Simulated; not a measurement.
What LDA and CCSD(T) cost for CH5NSSi

CH5NSSi (SMILES S[SiH]1CN1) has 9 atoms, and is taken here as neutral and with spin multiplicity 1. A run at the CCSD(T)/def2-TZVPP level (216 basis functions) needed 72 s, on 2 threads of an Intel Xeon Platinum 8259CL (Cascade Lake). Every run below took under five minutes.

Neighbour distances include: Si–S 2.12 Å, Si–N 1.70 Å, Si–C 1.83 Å, C–N 1.50 Å. Single points, run with an electronic-structure code. Hardware for each run: 2 threads of an Intel Xeon Platinum 8259CL (Cascade Lake).

Method     Basis                       Energy (hartree)  Correlation energy (hartree)  HOMO–LUMO gap (eV)  Dipole (D)  Wall time  Notes
LDA        def2-TZVPP (216 functions)  −780.25339        –                             4.89                –           1.8 s
BLYP-D4    def2-TZVPP (216 functions)  −783.57927        –                             4.84                –           2.5 s
B97M-V     def2-TZVPP (216 functions)  −783.42843        –                             5.41                –           11 s
r²SCAN-D4  def2-TZVPP (216 functions)  −783.50474        –                             5.46                1.14        7.0 s      also forces
BHLYP-D4   def2-TZVPP (216 functions)  −783.55601        –                             9.08                –           4.7 s
HSE06-D4   def2-TZVPP (216 functions)  −783.22492        –                             6.32                –           4.8 s
PBE0-D4    def2-TZVPP (216 functions)  −783.24448        –                             7.10                –           3.9 s
B2PLYP     def2-TZVPP (216 functions)  −783.28051        –                             –                   –           8.0 s      12 frozen orbitals
MP2        def2-QZVPP (404 functions)  −782.49718        −0.72515                      –                   –           30 s       12 frozen orbitals
RPA@PBE    def2-TZVPP (216 functions)  −782.82803        −1.13084                      –                   –           6.0 s      12 frozen orbitals
CCSD(T)    def2-TZVPP (216 functions)  −782.49508        −0.74815                      –                   –           72 s       12 frozen orbitals

On like hardware and at like settings, B2PLYP/def2-TZVPP took about 4.6 times as long as LDA/def2-TZVPP, RPA@PBE/def2-TZVPP about 3.4 times and CCSD(T)/def2-TZVPP about 41 times. No ratio to LDA/def2-TZVPP is drawn for r²SCAN-D4/def2-TZVPP or MP2/def2-QZVPP, since the runs differ in settings.

The CCSD(T)/def2-TZVPP run was launched with:
    dft run in.yaml --threads 2 --pin off --events-out ev --progress --plain --max-ram 4352MiB

Each time is the wall time of a single run on a shared host, where other jobs can slow it. The program was a development build of December 2026, and later builds may differ in speed. Unless noted, its times include a search for a lower state from other starts. Results belong to these settings; their convergence is not shown here.
